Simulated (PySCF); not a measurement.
# How long does PBE0 take for C9H8?

C9H8 (SMILES C#CC(C)=CC#CC=C) has 17 atoms, and is taken here as neutral and with spin multiplicity 1. An NMR calculation at the PBE0/pcSseg-1 level (193 basis functions) finished in 97 s in PySCF, on 1 thread of an Intel Xeon at 2.5 GHz. Every run below took under five minutes.

Neighbour distances: C–C 1.20 to 1.50 Å, C–H 1.05 to 1.09 Å. NMR calculations, computed with PySCF 2.14.0 (with in-house routines). Settings: pcSseg-1 (193 functions); density fitting. Each one ran with 1 thread of an Intel Xeon at 2.5 GHz.
- PBE0 (also field gradients and a triplet excitation): 97 s; mean C shielding 82.1 ppm, mean H shielding 27.47 ppm, HOMO–LUMO gap 4.44 eV
- X3LYP: 2.3 min; mean C shielding 77.7 ppm, mean H shielding 27.64 ppm, HOMO–LUMO gap 4.22 eV

No cost ratio is given, since the runs differ in settings.

Times are wall-clock times, each measured once on a shared host, where other jobs can slow it. The results hold for the settings shown, and need not be converged.
